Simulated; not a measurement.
# Timings for C3H6F2Ge: r²SCAN, CCSD(T) and more

C3H6F2Ge (SMILES FC1(F)[CH2][GeH2][CH2]1) has 12 atoms, and is taken here as neutral and with spin multiplicity 1. A run at the CCSD(T)/def2-SVP level (132 basis functions) needed 24 s, on 4 threads of an Arm Neoverse V1. Every run below took under a minute.

Neighbour distances include: Ge–C 2.00 Å, C–F 1.36 to 1.37 Å, C–C 1.54 Å, Ge–H 1.54 Å. Single points, computed with an electronic-structure code. Each run used 4 threads of an Arm Neoverse V1.
- MP2 (def2-TZVPP, 287 functions; 14 frozen orbitals): 6.6 s; energy −2392.70623 hartree, correlation energy −1.25635 hartree
- CCSD(T) (def2-SVP, 132 functions; 14 frozen orbitals): 24 s; energy −2391.88049 hartree, correlation energy −1.07512 hartree

No ratio is drawn from the two times, since the runs differ in settings.

Another geometry was used too. Neighbour distances include: Ge–C 1.99 Å, C–F 1.36 Å, C–C 1.53 Å, Ge–H 1.50 Å. Single point, run with an electronic-structure code. Settings: def2-SVP (132 functions); no search from other starts. r²SCAN-D4 took 1.8 s on 4 threads of an Arm Neoverse V1. Result: energy −2393.93490 hartree.

The CCSD(T)/def2-SVP run was launched with `dft run input.yaml --threads 4 --pin off --max-ram 7830MiB --events-out events.jsonl --progress --plain --runs-dir runs`.

Times are wall-clock times, each measured once on a shared host, where other jobs can slow it. The times of the program are those of a development build of December 2026. Unless noted, its times include a search for a lower state from other starts. The results hold for the settings shown, and need not be converged.
